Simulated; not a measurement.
# Ag2F2: results and run times by method

Ag2F2 has 4 atoms, and is taken here with a charge of −1 and with spin multiplicity 2. A run at the CCSD(T)/def2-SVPD level (114 basis functions) needed 2.2 min, on 4 threads of an Arm Neoverse V2, building on an earlier run. Every run below took under five minutes.

Neighbour distances: Ag–Ag 2.70 Å, Ag–F 2.08 Å. Single points, computed with an electronic-structure code. Settings: unrestricted; no search from other starts. Each run used 4 threads of an Arm Neoverse V2.

| Method | Basis | Energy (hartree) | Correlation energy (hartree) | Wall time | Notes |
| --- | --- | --- | --- | --- | --- |
| PBE-D4 | def2-TZVPD (160 functions) | −493.71959 | – | 2.4 s | core potential; started from an earlier run |
| revPBE-D4 | def2-TZVPD (160 functions) | −493.93141 | – | 2.4 s | core potential; started from an earlier run |
| B97M-V | def2-TZVPD (160 functions) | −493.77747 | – | 9.0 s | core potential; started from an earlier run |
| r²SCAN-D4 | def2-TZVPD (160 functions) | −493.89104 | – | 5.5 s | core potential; started from an earlier run; also forces |
| HF | STO-3G (64 functions) | −10489.10200 | – | 20 s |  |
| BHLYP-D4 | def2-TZVPD (160 functions) | −493.59805 | – | 3.6 s | core potential; started from an earlier run |
| HSE06-D4 | def2-TZVPD (160 functions) | −493.65579 | – | 3.4 s | core potential; started from an earlier run |
| PBE0-D4 | def2-TZVPD (160 functions) | −493.66600 | – | 3.4 s | core potential; started from an earlier run |
| MP2 | def2-TZVPD (160 functions) | −492.78187 | −1.50452 | 2.7 s | 2 frozen orbitals; core potential; started from an earlier run |
| RPA@PBE | def2-TZVPD (160 functions) | −493.24525 | −2.05953 | 5.5 s | 2 frozen orbitals; core potential; started from an earlier run |
| CCSD(T) | def2-SVPD (114 functions) | −492.11038 | −1.12997 | 2.2 min | 2 frozen orbitals; core potential; started from an earlier run |

No ratio to PBE-D4/def2-TZVPD is drawn for the higher levels, because of different settings or a start from an earlier run. The highest filled level lies above zero in at least one run, where the extra charge is then held only by the finite basis. ⟨S²⟩ of the unrestricted determinant reaches 1.67, against 0.75 for a pure spin state.

The CCSD(T)/def2-SVPD run was launched with `dft run in.yaml --threads 4 --pin off --events-out ev --progress --plain --max-ram 3916MiB`.

Times are wall-clock times, each measured once on a shared host, where other jobs can slow it. The program was a development build of December 2026, and later builds may differ in speed. Results belong to these settings; their convergence is not shown here.
